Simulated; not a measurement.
# The cost of calculations on Si2OClF2

Si2OClF2 (SMILES F[Si]O[Si](F)Cl) has 6 atoms, and is taken here as neutral and with spin multiplicity 2. A run at the MP2/def2-TZVPP level (219 basis functions) took 23 s, on 2 threads of an Intel Xeon Platinum 8488C (Sapphire Rapids). Every run below took under a minute.

Neighbour distances: Si–Cl 2.08 Å, Si–F 1.61 to 1.62 Å, Si–O 1.65 to 1.67 Å. Single points, run with an electronic-structure code. Settings: unrestricted. Hardware for each run: 2 threads of an Intel Xeon Platinum 8488C (Sapphire Rapids).
- PBE0 (def2-TZVPD, 252 functions; also forces): 21 s; energy −1313.79559 hartree, dipole 1.17 D
- MP2 (def2-TZVPP, 219 functions; 18 frozen orbitals): 23 s; energy −1312.58926 hartree, correlation energy −1.09917 hartree
- CCSD(T) (def2-SVP, 96 functions; 18 frozen orbitals): 23 s; energy −1311.62552 hartree, correlation energy −0.87348 hartree

No ratio to PBE0/def2-TZVPD is drawn for MP2/def2-TZVPP or CCSD(T)/def2-SVP, since the runs differ in settings.

Another geometry was used too. Neighbour distances: Si–Cl 2.01 Å, Si–F 1.62 to 1.63 Å, Si–O 1.61 to 1.62 Å. Single point, run with an electronic-structure code. Settings: def2-SVP (96 functions); unrestricted; no search from other starts. r²SCAN-D4 took 2.5 s on 2 threads of an Intel Xeon Platinum 8488C (Sapphire Rapids). Result: energy −1313.52982 hartree.

The MP2/def2-TZVPP run was launched with `dft run input.yaml --threads 2 --pin off --max-ram 4350MiB --events-out events.jsonl --progress --plain --runs-dir runs`.

Times are wall-clock times, each measured once on a host shared with other jobs, which makes it rough. The program was a development build of December 2026, and later builds may differ in speed. Unless noted, its times include a search for a lower state from other starts. Results belong to these settings; their convergence is not shown here.
